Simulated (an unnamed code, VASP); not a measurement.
What r²SCAN cost for Sr4SeS3

The system is a crystal of composition Sr4SeS3. A relaxation of cell and atoms at the r²SCAN+rVV10 level (8 atoms, 6×6×2 k mesh) needed 59 min in VASP, with 1 MPI rank on an Intel Xeon.

Starting cell: 8 atoms, space group P4/mmm, edges of 4.268, 4.263 and 12.050 Å, angles of 90°, 27.40 Å³ per atom. Relaxation of cell and atoms, run with VASP 6.6.1. Settings: plane waves to 550 eV with PAW (S, Se, Sr_sv); a 6×6×2 k mesh; no spin polarisation. r²SCAN+rVV10 took 59 min with 1 MPI rank on an Intel Xeon. Result: relaxed volume 28.15 Å³/atom, gap 2.70 eV.

The time of r²SCAN+rVV10 includes a first relaxation with PBE, which took 17 min.

Starting cell: 8 atoms, space group P1, edges of 4.218, 4.280 and 11.930 Å, angles of 90.8°, 90.7° and 88.8°, 26.91 Å³ per atom. Relaxation of cell and atoms, run with the unnamed code. Settings: plane waves to 420 eV with PAW; a 4×4×2 k mesh; no spin polarisation; PBEsol. Result: relaxed volume 27.41 Å³/atom, gap 2.16 eV.

Each step of the r²SCAN+rVV10 run was launched with:
    mpirun -np 1 vasp_std > vasp.out

Times are wall-clock times, each measured once on a host shared with other jobs, which makes it rough. Gaps are read on the k mesh, which can miss the band edges. The results hold for the settings shown, and need not be converged.
